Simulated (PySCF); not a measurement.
# Timings for C5H8F4: mPW1PW91 and B3LYP

C5H8F4 (SMILES FCCCCC(F)(F)F) has 17 atoms, and is taken here as neutral and with spin multiplicity 1. A run at the B3LYP/def2-SVP level (166 basis functions) finished in 11 s in PySCF, on 1 thread of an Arm Neoverse V1. Every run below took under a minute.

Neighbour distances: C–F 1.34 to 1.37 Å, C–C 1.51 to 1.53 Å, C–H 1.09 Å. NMR calculation, run with PySCF 2.14.0 (with in-house routines). Settings: pcSseg-1 (193 functions); density fitting; continuum solvent, methanol. mPW1PW91 took 28 s on 1 thread of an Arm Neoverse V1. Result: mean C shielding 121.7 ppm, mean H shielding 29.06 ppm, HOMO–LUMO gap 11.01 eV.

The geometry is the same as above. Single point, computed with PySCF 2.14.0 (with in-house routines). Settings: def2-SVP (166 functions); density fitting; continuum solvent, methanol. B3LYP took 11 s on 1 thread of an Arm Neoverse V1. Result: energy −594.29304 hartree, HOMO–LUMO gap 10.55 eV, dipole 3.57 D.

Each time is the wall time of a single run on a shared host, where other jobs can slow it. Results belong to these settings; their convergence is not shown here.
